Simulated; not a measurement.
What wPBEh and PBE0-DH cost for C3H9FO3SW

C3H9FO3SW has 18 atoms, and is taken here with a charge of −1 and with spin multiplicity 2. A run at the PBE0-DH/def2-SVPD level (286 basis functions) took 31 s, on one NVIDIA H100 GPU and 4 threads of an AMD EPYC 7R13 (Zen 3). Every run below took under a minute.

Neighbour distances include: W–S 2.35 Å, W–F 1.89 Å, W–O 1.86 to 2.30 Å, S–O 1.71 Å. Single points, computed with an electronic-structure code. Settings: unrestricted; core potential.

Method            Basis                       Energy (hartree)  Wall time  Hardware                                            Notes
wPBEh             def2-mTZVP (233 functions)  −911.41383        40 s       4 threads, AMD EPYC 7R13 (Zen 3)                    scalar-relativistic; also forces
BHLYP-D3(BJ)-ATM  def2-TZVP (348 functions)   −911.71007        14 s       1 × NVIDIA H100 + 4 threads, AMD EPYC 7R13 (Zen 3)  scalar-relativistic
PBE0-DH           def2-SVPD (286 functions)   −909.41693        31 s       1 × NVIDIA H100 + 4 threads, AMD EPYC 7R13 (Zen 3)  12 frozen orbitals; also forces

No ratio to wPBEh/def2-mTZVP is drawn for BHLYP-D3(BJ)-ATM/def2-TZVP or PBE0-DH/def2-SVPD, since the runs differ in hardware and settings.

The PBE0-DH/def2-SVPD run was launched with:
    dft run in.yaml --threads 4 --pin off --events-out ev --progress --plain --max-ram 46080MiB --backend cuda --devices 0, --max-vram 37GiB

Times are wall-clock times, each measured once on a shared host, where other jobs can slow it. Other jobs may have used the GPU too. The program was a development build of December 2026, and later builds may differ in speed. Unless noted, its times include a search for a lower state from other starts. Results belong to these settings; their convergence is not shown here.
